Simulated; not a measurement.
Timings for CH3CuF3P: r²SCAN and PBE0

CH3CuF3P (SMILES [CH3][Cu-][P+](F)(F)F) has 9 atoms, and is taken here as neutral and with spin multiplicity 3, which need not be its ground state. A run at the PBE0/def2-SVPD level (171 basis functions) took 2.9 min, on 2 threads of an Arm Neoverse N1.

Neighbour distances: Cu–P 2.17 Å, Cu–C 1.92 Å, P–F 1.58 Å, C–H 1.10 Å. Single point, computed with an electronic-structure code. Settings: def2-SVPD (171 functions); unrestricted. PBE0 took 2.9 min on 2 threads of an Arm Neoverse N1. Result: energy −2320.00159 hartree.

Another geometry was used too. Neighbour distances: Cu–P 2.20 Å, Cu–C 2.00 Å, P–F 1.59 Å, C–H 1.09 Å. Single point, computed with an electronic-structure code. Settings: def2-SVP (120 functions); unrestricted; no search from other starts. r²SCAN-D4 took 22 s on 2 threads of an Arm Neoverse N1. Result: energy −2320.46922 hartree.

The PBE0/def2-SVPD run was launched with:
    dft run input.yaml --threads 2 --pin off --max-ram 5220MiB --events-out events.jsonl --progress --plain --runs-dir runs

Each time is the wall time of a single run on a shared host, where other jobs can slow it. The program was a development build of December 2026, and later builds may differ in speed. Unless noted, its times include a search for a lower state from other starts. Results belong to these settings; their convergence is not shown here.
